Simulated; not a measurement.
# Mn2Sn at 2 levels of theory: results, times and hardware

The system is a crystal of composition Mn2Sn. A run at the r²SCAN level (6 atoms, 4×4×4 k mesh) finished in 24 s, on 1 thread of an Arm Neoverse V2. Every run below took under five minutes.

Cell: 6 atoms, space group Fd-3m, edges of 5.065 Å, angles of 60°, 15.31 Å³ per atom. Single points with forces, stress and populations, run with an electronic-structure code. Settings: a 4×4×4 k mesh; spin-polarised.

| Method | Basis | Gap (eV) | Pressure (GPa) | Net moment (μB) | Wall time | Hardware |
| --- | --- | --- | --- | --- | --- | --- |
| PBE | PAW, 420 eV | none | −0.7 | 7.95 | 12 s | 1 thread, Arm Neoverse V1 |
| r²SCAN | PAW, 500 eV | none | 18.6 | 14.22 | 24 s | 1 thread, Arm Neoverse V2 |

No cost ratio is given, since the runs differ in hardware and settings.

The starting cell is the same as above. Relaxation of cell and atoms, run with an electronic-structure code. Further output: populations. Settings: plane waves to 500 eV with PAW; a 4×4×4 k mesh; spin-polarised. r²SCAN took 76 s on 1 thread of an Arm Neoverse V2. Result: relaxed volume 17.89 Å³/atom, no gap, net moment 14.85 μB.

The r²SCAN (single point) run was launched with `dft run input.yaml --threads 1 --pin off --max-ram 3072MiB --backend cpu --events-out ev --progress --plain --runs-dir out`.

Each time is the wall time of a single run on a host shared with other jobs, which makes it rough. The program was a development build of December 2026, and later builds may differ in speed. Some runs may not have reached the lowest state. Results belong to these settings; their convergence is not shown here.
